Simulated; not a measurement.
# How long does B3LYP take for C20H12?

C20H12 has 32 atoms, and is taken here with a charge of +2 and with spin multiplicity 3, which need not be its ground state. A run at the B3LYP/def2-TZVP level (692 basis functions) needed 25 min, on 8 threads of an Intel Xeon Platinum 8175M (Skylake).

Neighbour distances: C–C 1.39 to 1.45 Å, C–H 1.09 Å. Single points, computed with an electronic-structure code. Settings: def2-TZVP (692 functions); unrestricted. Each run used 8 threads of an Intel Xeon Platinum 8175M (Skylake).

| Method | Energy (hartree) | Wall time |
| --- | --- | --- |
| PBE | −768.00265 | 4.5 min |
| B3LYP | −768.98393 | 25 min |

No cost ratio is given, because of searches for a lower state.

The B3LYP run was launched with `dft run input.yaml --threads 8 --pin off --max-ram 20480MiB --backend cpu --events-out ev --progress --plain --runs-dir out`.

Each time is the wall time of a single run on a shared host, where other jobs can slow it. The times of the program are those of a development build of December 2026. Unless noted, its times include a search for a lower state from other starts. The results hold for the settings shown, and need not be converged.
